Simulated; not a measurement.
# CuAl4 at 7 levels of theory: results, times and hardware

CuAl4 has 5 atoms, and is taken here with a charge of +1 and with spin multiplicity 3, which need not be its ground state. A run at the MP2/def2-TZVP level (193 basis functions) needed 8.0 s, on 4 threads of an Arm Neoverse V1, building on an earlier run. Every run below took under five minutes.

Neighbour distances: Cu–Al 2.39 to 2.48 Å, Al–Al 2.53 to 2.83 Å. Single points, run with an electronic-structure code. Settings: unrestricted; no search from other starts. Each one ran with 4 threads of an Arm Neoverse V1.

| Method | Basis | Energy (hartree) | Correlation energy (hartree) | Wall time | Notes |
| --- | --- | --- | --- | --- | --- |
| PBE-D4 | def2-TZVP (193 functions) | −2609.27135 | – | 6.0 s | started from an earlier run |
| r²SCAN-D4 | def2-TZVP (193 functions) | −2609.90294 | – | 17 s | started from an earlier run |
| HF | STO-3G (54 functions) | −2576.35093 | – | 1.6 s |  |
| HSE06-D4 | def2-TZVP (193 functions) | −2609.30501 | – | 12 s | started from an earlier run |
| PBE0-D4 | def2-TZVP (193 functions) | −2609.32982 | – | 12 s | started from an earlier run |
| ωB97M-V | def2-TZVP (193 functions) | −2609.85523 | – | 77 s | started from an earlier run |
| MP2 | def2-TZVP (193 functions) | −2607.03811 | −0.68841 | 8.0 s | 29 frozen orbitals; started from an earlier run |

No ratio to PBE-D4/def2-TZVP is drawn for the higher levels, because of a start from an earlier run. ⟨S²⟩ of the unrestricted determinant reaches 3.79, against 2.00 for a pure spin state.

The MP2/def2-TZVP run was launched with `dft run in.yaml --threads 4 --pin off --events-out ev --progress --plain --max-ram 4787MiB`.

Times are wall-clock times, each measured once on a shared host, where other jobs can slow it. The program was a development build of December 2026, and later builds may differ in speed. Results belong to these settings; their convergence is not shown here.
